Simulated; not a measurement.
C3H5GaMg at 2 levels of theory: results, times and hardware

C3H5GaMg has 10 atoms, and is taken here as neutral and with spin multiplicity 1. A run at the r²SCAN-D4/def2-SVP level (117 basis functions) finished in 5.4 s, on 2 threads of an Intel Xeon at 2.5 GHz (Skylake/Cascade Lake). Every run below took under ten seconds.

Neighbour distances: Mg–Ga 2.65 Å, Ga–C 2.15 Å, C–C 1.34 to 1.52 Å, C–H 1.09 to 1.10 Å. Single points, computed with an electronic-structure code. Hardware for each run: 2 threads of an Intel Xeon at 2.5 GHz (Skylake/Cascade Lake).

Method     Basis                     Energy (hartree)  HOMO–LUMO gap (eV)  Wall time  Notes
r²SCAN-D4  def2-SVP (117 functions)  −2241.68204       1.88                5.4 s      no search from other starts
HF         STO-3G (47 functions)     −2212.96904       –                   3.9 s

No ratio is drawn from the two times, since the runs differ in settings.

The r²SCAN-D4/def2-SVP run was launched with:
    dft run input.yaml --threads 2 --pin off --max-ram 4350MiB --events-out events.jsonl --progress --plain --runs-dir runs

Each time is the wall time of a single run on a shared host, where other jobs can slow it. The program was a development build of December 2026, and later builds may differ in speed. Unless noted, its times include a search for a lower state from other starts. Results belong to these settings; their convergence is not shown here.
